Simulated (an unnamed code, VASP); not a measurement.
# ZrCo4Al: results and run times by method

The system is a crystal of composition ZrCo4Al. A relaxation of cell and atoms at the r²SCAN level (6 atoms, 10×10×10 k mesh) needed 1.7 h in VASP, with 1 MPI rank on an AMD EPYC (Zen 5).

Starting cell: 6 atoms, space group F-43m, edges of 4.778 Å, angles of 60°, 12.86 Å³ per atom. Relaxation of cell and atoms, computed with VASP 6.6.1. Further output: populations. Settings: plane waves to 660 eV with PAW (Al, Co, Zr_sv); a 10×10×10 k mesh; spin-polarised. r²SCAN took 1.7 h with 1 MPI rank on an AMD EPYC (Zen 5). Result: relaxed volume 12.99 Å³/atom, no gap, net moment 5.21 μB.

The time of r²SCAN includes a first relaxation with PBE, which took 24 min.

The cell is the same as at the start above. Single point with forces and stress, run with the unnamed code. Settings: plane waves to 420 eV with PAW; a 10×10×10 k mesh; no spin polarisation; PBE. Result: no gap, pressure −1.8 GPa, largest force 0.089 eV/Å.

Each step of the r²SCAN run was launched with `mpirun -np 1 vasp_std > vasp.out`.

Times are wall-clock times, each measured once on a shared host, where other jobs can slow it. The unnamed code was a development build of December 2026. Results belong to these settings; their convergence is not shown here.
